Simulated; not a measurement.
# The cost of calculations on GeSb2Te4

The system is a crystal of composition GeSb2Te4. A run at the HSE06 level (7 atoms, 4×4×4 k mesh) took 7.5 min, on 4 threads of an Arm Neoverse V1.

Cell: 7 atoms, space group R3m, edges of 14.217 Å, angles of 17.2°, 31.18 Å³ per atom. Single points with forces, stress and bands on a path, run with an electronic-structure code. Settings: no spin polarisation. Each one ran with 4 threads of an Arm Neoverse V1.

| Method | Basis | k mesh | Gap (eV) | Pressure (GPa) | Largest force (eV/Å) | Wall time | Notes |
| --- | --- | --- | --- | --- | --- | --- | --- |
| PBE | PAW, 420 eV | 8×8×8 | 0.31 | 1.7 | 0.206 | 37 s |  |
| r²SCAN | PAW, 500 eV | 8×8×8 | 0.28 | 0.9 | 0.017 | 70 s | also fields on a grid |
| HSE06 | PAW, 420 eV | 4×4×4 | 0.46 | −0.1 | 0.252 | 7.5 min |  |
| PBE0 | PAW, 420 eV | 4×4×4 | 0.93 | −0.1 | 0.316 | 7.8 min |  |

No ratio to PBE is drawn for r²SCAN, HSE06 or PBE0, since the runs differ in settings.

Starting cell: 7 atoms, space group R3m, edges of 14.118 Å, angles of 17.6°, 31.93 Å³ per atom. Relaxations of cell and atoms, run with an electronic-structure code. Settings: a 9×9×9 k mesh; no spin polarisation. Each run used 4 threads of an Intel Xeon 6975P-C (Granite Rapids).

| Method | Basis | Relaxed volume (Å³/atom) | Gap (eV) | Wall time |
| --- | --- | --- | --- | --- |
| PBE | PAW (an earlier set), 420 eV | 32.30 | 0.37 | 2.0 min |
| r²SCAN | PAW (an earlier set), 500 eV | 32.30 | 0.43 | 4.4 min |

No cost ratio is given, since the runs differ in settings.

The HSE06 run was launched with `dft run input.yaml --threads 4 --pin off --max-ram 5529MiB --backend cpu --events-out ev --progress --plain --runs-dir out`.

Each time is the wall time of a single run on a host shared with other jobs, which makes it rough. The times of the program are those of a development build of December 2026. Gaps are read on the k mesh, which can miss the band edges. Results belong to these settings; their convergence is not shown here.
